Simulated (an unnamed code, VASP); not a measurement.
# How long does r²SCAN take for Ta2Sb?

The system is a crystal of composition Ta2Sb. A relaxation of cell and atoms at the r²SCAN level (9 atoms, 6×6×4 k mesh) took 1.7 min in the unnamed code, on 2 threads of an Intel Xeon 6975P-C (Granite Rapids).

Starting cell: 9 atoms, space group P-31m, edges of 5.875, 5.875 and 5.475 Å, angles of 90°, 90° and 120°, 18.19 Å³ per atom. Relaxation of cell and atoms, computed with the unnamed code. Settings: plane waves to 500 eV with PAW; a 6×6×4 k mesh; no spin polarisation. r²SCAN took 1.7 min on 2 threads of an Intel Xeon 6975P-C (Granite Rapids). Result: relaxed volume 24.08 Å³/atom, no gap.

Starting cell: 9 atoms, space group P-31m, edges of 6.314, 6.314 and 6.081 Å, angles of 90°, 90° and 120°, 23.33 Å³ per atom. Relaxation of cell and atoms, run with VASP 6.6.1. Settings: plane waves to 600 eV with PAW (Sb, Ta_pv); a 6×6×6 k mesh; no spin polarisation; PBEsol. Result: relaxed volume 23.47 Å³/atom, no gap.

The r²SCAN run was launched with `dft run input.yaml --threads 2 --pin off --max-ram 5120MiB --backend cpu --events-out ev --progress --plain --runs-dir out`.

Times are wall-clock times, each measured once on a shared host, where other jobs can slow it. The times of the unnamed code are those of a development build of December 2026. Results belong to these settings; their convergence is not shown here.
